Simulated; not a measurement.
# AlGeNO at 3 levels of theory: results, times and hardware

AlGeNO (SMILES [N]1=[Ge]2[O][Al]12) has 4 atoms, and is taken here as neutral and with spin multiplicity 1. A run at the CCSD(T)/def2-TZVPP level (152 basis functions) finished in 99 s, on 1 thread of an AMD EPYC (Zen 3).

Neighbour distances include: Al–Ge 2.40 Å, Ge–O 1.92 Å, Ge–N 1.82 Å, Al–O 1.73 Å. Single points, run with an electronic-structure code. Hardware for each run: 1 thread of an AMD EPYC (Zen 3).

| Method | Basis | Energy (hartree) | Correlation energy (hartree) | HOMO–LUMO gap (eV) | Dipole (D) | Wall time | Notes |
| --- | --- | --- | --- | --- | --- | --- | --- |
| PBE0 | def2-TZVPD (174 functions) | −2448.95067 | – | 3.28 | 2.48 | 19 s | also forces |
| CCSD(T) | def2-TZVPP (152 functions) | −2447.40908 | −0.79090 | – | – | 99 s | 16 frozen orbitals |

No cost ratio is given, since the runs differ in settings.

Another geometry was used too. Neighbour distances include: Al–Ge 2.47 Å, Ge–O 2.15 Å, Ge–N 1.84 Å, Al–O 1.63 Å. Single point, run with an electronic-structure code. Settings: def2-SVP (78 functions); no search from other starts. r²SCAN-D4 took 6.0 s on 1 thread of an AMD EPYC (Zen 3). Result: energy −2448.85426 hartree.

The CCSD(T)/def2-TZVPP run was launched with `dft run input.yaml --threads 1 --pin off --max-ram 2610MiB --events-out events.jsonl --progress --plain --runs-dir runs`.

Times are wall-clock times, each measured once on a host shared with other jobs, which makes it rough. The program was a development build of December 2026, and later builds may differ in speed. Unless noted, its times include a search for a lower state from other starts. Results belong to these settings; their convergence is not shown here.
